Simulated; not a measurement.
Timings for Ti18NH3O36: PBE, HSE06 and more

The system is a slab of composition Ti18NH3O36. A run at the HSE06-D3(BJ) level (58 atoms, 3×2×1 k mesh) needed 40 s, on one NVIDIA H100 GPU and 4 threads of an AMD EPYC 7R13 (Zen 3). Every run below took under a minute.

Cell: 58 atoms, edges of 6.497, 8.877 and 24.527 Å, angles of 90°. Single points, computed with an electronic-structure code. Settings: a 3×2×1 k mesh; no spin polarisation. Each run used one NVIDIA H100 GPU and 4 threads of an AMD EPYC 7R13 (Zen 3).

Method        Basis        Gap (eV)  Largest force (eV/Å)  Wall time  Notes
PBE-D3(BJ)    PAW, 420 eV  1.35      2.429                 2.3 s      also forces
r²SCAN+rVV10  PAW, 500 eV  1.58      2.682                 13 s       also forces
HSE06-D3(BJ)  PAW, 420 eV  2.61      –                     40 s

No ratio to PBE-D3(BJ) is drawn for r²SCAN+rVV10 or HSE06-D3(BJ), since the runs differ in settings. From PBE-D3(BJ) to HSE06-D3(BJ) the gap goes from 1.35 to 2.61 eV. The forces show that the atoms are well away from equilibrium.

Each time is the wall time of a single run on a host shared with other jobs, which makes it rough. Other jobs may have used the GPU too. The program was a development build of December 2026, and later builds may differ in speed. Gaps lie between the cell's highest filled and lowest empty level on the k mesh. The results hold for the settings shown, and need not be converged.
